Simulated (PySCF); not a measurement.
C3H3LaO2 at 2 levels of theory: results, times and hardware

C3H3LaO2 has 9 atoms, and is taken here with a charge of +1 and with spin multiplicity 1. A run at the TPSSh level (116 basis functions) took 17 s in PySCF, on 2 threads of an Arm Neoverse N1, building on an earlier run. Every run below took under a minute.

Neighbour distances include: La–O 2.37 Å, La–C 3.40 Å, C–O 1.27 Å, C–C 1.40 Å. Single points with forces, computed with PySCF 2.14.0. Settings: La lcecp-0-SVP with ECP47, O def2-SVP, C def2-SVP, H def2-SVP (116 functions); density fitting; one f electron in the core, outside the multiplicity; started from an earlier run. Each one ran with 2 threads of an Arm Neoverse N1.

Method  Energy (hartree)  HOMO–LUMO gap (eV)  Wall time
M06-L   −292.31493        3.52                18 s
TPSSh   −292.36104        4.01                17 s

No ratio is drawn from the two times, because of a start from an earlier run.

The TPSSh run was launched with:
    OMP_NUM_THREADS=2 python run.py

Times are wall-clock times, each measured once on a shared host, where other jobs can slow it. Results belong to these settings; their convergence is not shown here.
